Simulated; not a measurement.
B2SiH4OF: results and run times by method

B2SiH4OF has 9 atoms, and is taken here as neutral and with spin multiplicity 2. A run at the r²SCAN-D4/def2-SVP level (94 basis functions) needed 3.3 s, on 2 threads of an Arm Neoverse V2. Every run below took under ten seconds.

Neighbour distances include: Si–F 1.61 Å, B–Si 2.04 Å, B–O 1.19 Å, B–B 1.65 Å. Single points, run with an electronic-structure code. Settings: unrestricted. Each one ran with 2 threads of an Arm Neoverse V2.

Method     Basis                    Energy (hartree)  Wall time  Notes
r²SCAN-D4  def2-SVP (94 functions)  −516.28293        3.3 s      no search from other starts
HF         STO-3G (33 functions)    −508.53894        0.30 s

No ratio is drawn from the two times, since the runs differ in settings.

The r²SCAN-D4/def2-SVP run was launched with:
    dft run input.yaml --threads 2 --pin off --max-ram 4350MiB --events-out events.jsonl --progress --plain --runs-dir runs

Each time is the wall time of a single run on a host shared with other jobs, which makes it rough. The times of the program are those of a development build of December 2026. Unless noted, its times include a search for a lower state from other starts. The results hold for the settings shown, and need not be converged.
